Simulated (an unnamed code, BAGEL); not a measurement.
# CH3FGeS at 2 levels of theory: results, times and hardware

CH3FGeS has 7 atoms, and is taken here with a charge of +1 and with spin multiplicity 2. A run at the B3LYP5/aug-cc-pVTZ level (270 basis functions) took 20 s in the unnamed code, on 2 threads of an Arm Neoverse V2. Every run below took under a minute.

Neighbour distances include: Ge–S 2.20 Å, Ge–C 1.94 Å, C–S 1.82 Å, C–F 1.36 Å. Single point, run with the unnamed code. Settings: aug-cc-pVTZ (270 functions); unrestricted; density fitting. B3LYP5 took 20 s on 2 threads of an Arm Neoverse V2. Result: energy −2614.49733 hartree.

Neighbour distances include: Ge–S 2.20 Å, Ge–C 1.94 Å, C–S 1.82 Å, C–F 1.36 Å. Single point, run with BAGEL 1.2.2. Settings: STO-3G (40 functions); unrestricted; density fitting with qzvpp-jkfit. HF took 6.0 s on 1 thread of an Arm Neoverse V2. Result: energy −2581.86314 hartree.

The B3LYP5/aug-cc-pVTZ run was launched with `dft run in.yaml --threads 2 --pin off --events-out ev --progress --plain --max-ram 4352MiB`.

Times are wall-clock times, each measured once on a shared host, where other jobs can slow it. The times of the unnamed code are those of a development build of December 2026. Unless noted, its times include a search for a lower state from other starts. Results belong to these settings; their convergence is not shown here.
